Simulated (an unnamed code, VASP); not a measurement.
# How long does r²SCAN take for Ca3As4Te?

The system is a crystal of composition Ca3As4Te. A relaxation of cell and atoms at the r²SCAN+rVV10 level (8 atoms, 6×6×6 k mesh) needed 3.2 min in the unnamed code, on 4 threads of an Arm Neoverse V1.

Starting cell: 8 atoms, space group R3m, edges of 12.815 Å, angles of 19.7°, 26.18 Å³ per atom. Relaxation of cell and atoms, run with the unnamed code. Settings: plane waves to 500 eV with PAW; a 6×6×6 k mesh; no spin polarisation. r²SCAN+rVV10 took 3.2 min on 4 threads of an Arm Neoverse V1. Result: relaxed volume 27.01 Å³/atom, no gap.

Another cell: 8 atoms, space group I-42m, edges of 6.666 Å, angles of 109°, 109° and 110.4°, 28.50 Å³ per atom. Single point with forces and stress, computed with VASP 6.6.1. Settings: plane waves to 500 eV with PAW (As, Ca_sv, Te); a 6×6×6 k mesh; no spin polarisation; PBEsol. Result: no gap, pressure 0.1 GPa, largest force 0.025 eV/Å.

The r²SCAN+rVV10 run was launched with `dft run input.yaml --threads 4 --pin off --max-ram 4608MiB --backend cpu --events-out ev --progress --plain --runs-dir out`.

Each time is the wall time of a single run on a shared host, where other jobs can slow it. The unnamed code was a development build of December 2026, and later builds may differ in speed. The results hold for the settings shown, and need not be converged.
